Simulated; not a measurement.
Timings for CH3F2NZn: PBE0, CCSD(T) and more

CH3F2NZn (SMILES C=[NH+][Zn-]([F])[F]) has 8 atoms, and is taken here as neutral and with spin multiplicity 1. A run at the CCSD(T)/def2-SVP level (102 basis functions) needed 20 s, on 2 threads of an Intel Xeon at 2.7 GHz.

Neighbour distances include: Zn–F 1.77 to 1.80 Å, Zn–N 2.10 Å, C–N 1.27 Å, N–H 1.02 Å. Single points, computed with an electronic-structure code. Hardware for each run: 2 threads of an Intel Xeon at 2.7 GHz.

Method   Basis                       Energy (hartree)  Correlation energy (hartree)  HOMO–LUMO gap (eV)  Dipole (D)  Wall time  Notes
PBE0     def2-TZVPD (232 functions)  −2073.38093       –                             6.69                6.50        8.4 s      also forces
MP2      def2-TZVPP (230 functions)  −2072.64303       −1.70458                      –                   –           6.6 s      9 frozen orbitals
CCSD(T)  def2-SVP (102 functions)    −2071.39460       −1.06561                      –                   –           20 s       9 frozen orbitals

No ratio to PBE0/def2-TZVPD is drawn for MP2/def2-TZVPP or CCSD(T)/def2-SVP, since the runs differ in settings.

The CCSD(T)/def2-SVP run was launched with:
    dft run input.yaml --threads 2 --pin off --max-ram 4350MiB --events-out events.jsonl --progress --plain --runs-dir runs

Each time is the wall time of a single run on a host shared with other jobs, which makes it rough. The times of the program are those of a development build of December 2026. Unless noted, its times include a search for a lower state from other starts. Results belong to these settings; their convergence is not shown here.
